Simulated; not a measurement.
# CH6AlGa at 3 levels of theory: results, times and hardware

CH6AlGa has 9 atoms, and is taken here as neutral and with spin multiplicity 3, which need not be its ground state. A run at the PBE0-DH/ANO-RCC-VTZP level (191 basis functions) finished in 3.8 min, on 2 threads of an Arm Neoverse V1.

Neighbour distances: Ga–Al 2.51 Å, Al–C 1.95 Å, Al–H 1.68 Å, C–H 1.09 Å. Single points, run with an electronic-structure code. Settings: unrestricted; density fitting. Each one ran with 2 threads of an Arm Neoverse V1.
- wPBEh (x2c-TZVPPall, 205 functions; no search from other starts; also forces): 17 s; energy −2227.94078 hartree, dipole 1.63 D
- r²SCAN0-D3(BJ) (def2-SVP, 94 functions; no search from other starts; also forces): 19 s; energy −2208.40253 hartree, dipole 1.39 D
- PBE0-DH (ANO-RCC-VTZP, 191 functions; 15 frozen orbitals): 3.8 min; energy −2227.80559 hartree

No ratio to wPBEh/x2c-TZVPPall is drawn for r²SCAN0-D3(BJ)/def2-SVP or PBE0-DH/ANO-RCC-VTZP, since the runs differ in settings.

The PBE0-DH/ANO-RCC-VTZP run was launched with `dft run in.yaml --threads 2 --pin off --events-out ev --progress --plain --max-ram 4352MiB`.

Each time is the wall time of a single run on a shared host, where other jobs can slow it. The times of the program are those of a development build of December 2026. Unless noted, its times include a search for a lower state from other starts. Results belong to these settings; their convergence is not shown here.
